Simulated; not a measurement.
# The cost of calculations on Mo2Cl6

Mo2Cl6 has 8 atoms, and is taken here with a charge of −1 and with spin multiplicity 2. A run at the PBE0-D4/def2-SVP level (170 basis functions) finished in 37 s, on 4 threads of an Arm Neoverse V2. Every run below took under a minute.

Neighbour distances: Mo–Mo 2.23 Å, Mo–Cl 2.25 Å. Single points, run with an electronic-structure code. Settings: def2-SVP (170 functions); unrestricted; no search from other starts; core potential. Each one ran with 4 threads of an Arm Neoverse V2.

| Method | Energy (hartree) | Wall time | Notes |
| --- | --- | --- | --- |
| LDA | −2888.06064 | 24 s | started from an earlier run |
| PBE-D4 | −2896.13816 | 30 s | started from an earlier run |
| PBE0-D4 | −2896.24412 | 37 s |  |

No ratio to PBE-D4 is drawn for PBE0-D4, since the runs differ in settings. The highest filled level lies above zero in at least one run, where the extra charge is then held only by the finite basis.

The PBE0-D4 run was launched with `dft run in.yaml --threads 4 --pin off --events-out ev --progress --plain --max-ram 4787MiB`.

Times are wall-clock times, each measured once on a shared host, where other jobs can slow it. The program was a development build of December 2026, and later builds may differ in speed. Results belong to these settings; their convergence is not shown here.
